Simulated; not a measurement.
# SiAsNH6 at 4 levels of theory: results, times and hardware

SiAsNH6 has 9 atoms, and is taken here with a charge of −1 and with spin multiplicity 2. A run at the MP2/def2-SVP level (94 basis functions) took 0.96 s, on 1 thread of an AMD EPYC 9R45 (Zen 5). Every run below took under ten seconds.

Neighbour distances include: Si–As 2.70 Å, As–N 1.90 Å, As–H 1.56 Å, Si–H 1.52 to 1.57 Å. Single points, run with an electronic-structure code. Settings: def2-SVP (94 functions); unrestricted. Each one ran with 1 thread of an AMD EPYC 9R45 (Zen 5).

| Method | Energy (hartree) | Correlation energy (hartree) | Wall time | Notes |
| --- | --- | --- | --- | --- |
| PBE | −2582.71948 | – | 1.3 s |  |
| HF | −2580.59761 | – | 0.92 s |  |
| B3LYP | −2583.34692 | – | 1.9 s |  |
| MP2 | −2581.12164 | −0.52403 | 0.96 s | 15 frozen orbitals |

No ratio to PBE is drawn for B3LYP or MP2, because of searches for a lower state.

The MP2 run was launched with `dft run in.yaml --threads 1 --pin off --max-ram 3480MiB --events-out events.jsonl --progress --plain --runs-dir runs`.

Times are wall-clock times, each measured once on a shared host, where other jobs can slow it. The times of the program are those of a development build of December 2026. Unless noted, its times include a search for a lower state from other starts. The results hold for the settings shown, and need not be converged.
